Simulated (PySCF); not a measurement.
What BP86 and PBE0 cost for C3N2

C3N2 (SMILES N#C[C+]C#N) has 5 atoms, and is taken here with a charge of +1 and with spin multiplicity 2. A run at the PBE0-D3(BJ)/def2-TZVP level (155 basis functions) needed 5.2 s in PySCF, on 1 thread of an AMD EPYC 7B13 (Zen 3). Every run below took under ten seconds.

Neighbour distances: C–N 1.19 Å, C–C 1.32 Å. Single points, run with PySCF 2.14.0 (with in-house routines). Settings: def2-TZVP (155 functions); unrestricted; density fitting. Each run used 1 thread of an AMD EPYC 7B13 (Zen 3).

Method        Energy (hartree)  Wall time
BP86-D3(BJ)   −223.37447        7.9 s
B97-2         −223.27261        5.2 s
PBE0-D3(BJ)   −223.08955        5.2 s
ωB97X-D3(BJ)  −223.40526        6.5 s

With matching settings and hardware, PBE0-D3(BJ) took about 0.66 times as long as BP86-D3(BJ). A ratio under one can come from fewer iterations or a quieter host.

Each time is the wall time of a single run on a shared host, where other jobs can slow it. Results belong to these settings; their convergence is not shown here.
